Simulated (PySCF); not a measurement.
# Timings for C6H12O: BP86 and PBE0

C6H12O (SMILES COC=CC(C)C) has 19 atoms, and is taken here as neutral and with spin multiplicity 1. An NMR calculation at the PBE0/pcSseg-1 level (179 basis functions) took 23 s in PySCF, on 1 thread of an Arm Neoverse V1. Every run below took under a minute.

Neighbour distances: C–O 1.36 to 1.41 Å, C–C 1.32 to 1.53 Å, C–H 1.08 to 1.10 Å. NMR calculations with field gradients, run with PySCF 2.14.0 (with in-house routines). Settings: pcSseg-1 (179 functions); density fitting. Each run used 1 thread of an Arm Neoverse V1.

| Method | Mean C shielding (ppm) | Mean H shielding (ppm) | HOMO–LUMO gap (eV) | Wall time |
| --- | --- | --- | --- | --- |
| BP86 | 113.4 | 29.16 | 5.33 | 36 s |
| PBE0 | 118.4 | 29.21 | 7.55 | 23 s |

No ratio is drawn from the two times, since the runs differ in settings.

Times are wall-clock times, each measured once on a host shared with other jobs, which makes it rough. Results belong to these settings; their convergence is not shown here.
